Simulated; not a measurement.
How long does CCSD(T) take for CH6Cl2Si2?

CH6Cl2Si2 (SMILES C[SiH2][SiH](Cl)Cl) has 11 atoms, and is taken here as neutral and with spin multiplicity 1. A run at the CCSD(T)/def2-TZVPP level (283 basis functions) finished in 4.8 min, on 4 threads of an Arm Neoverse V1.

Neighbour distances include: Si–Cl 2.05 to 2.06 Å, Si–Si 2.34 Å, Si–C 1.87 Å, Si–H 1.48 to 1.49 Å. Single points, computed with an electronic-structure code. Each one ran with 4 threads of an Arm Neoverse V1.

Method     Basis                       Energy (hartree)  Correlation energy (hartree)  HOMO–LUMO gap (eV)  Dipole (D)  Wall time  Notes
PBE-D4     def2-TZVPP (283 functions)  −1540.54843       –                             5.48                2.24        3.9 s      also forces
r²SCAN-D4  def2-TZVPP (283 functions)  −1541.14254       –                             6.04                2.32        8.5 s      also forces
B3LYP-D4   def2-TZVPP (283 functions)  −1541.37074       –                             7.14                2.30        11 s       also forces
PBE0-D4    def2-TZVPP (283 functions)  −1540.69082       –                             7.50                –           6.5 s
ωB97X-V    def2-TZVPP (283 functions)  −1541.04087       –                             11.79               –           15 s
B2PLYP     def2-TZVPP (283 functions)  −1540.73332       –                             –                   –           9.5 s      21 frozen orbitals
MP2        def2-QZVPP (517 functions)  −1539.32103       −0.86940                      –                   –           43 s       21 frozen orbitals
CCSD(T)    def2-TZVPP (283 functions)  −1539.31542       −0.90910                      –                   –           4.8 min    21 frozen orbitals

At the same numerical settings on the same kind of machine, r²SCAN-D4/def2-TZVPP took about 2.2 times as long as PBE-D4/def2-TZVPP, and B3LYP-D4/def2-TZVPP about 2.8 times. No ratio to PBE-D4/def2-TZVPP is drawn for the other higher levels, since the runs differ in settings.

The CCSD(T)/def2-TZVPP run was launched with:
    dft run in.yaml --threads 4 --pin off --events-out ev --progress --plain --max-ram 10444MiB

Times are wall-clock times, each measured once on a shared host, where other jobs can slow it. The times of the program are those of a development build of December 2026. Unless noted, its times include a search for a lower state from other starts. Results belong to these settings; their convergence is not shown here.
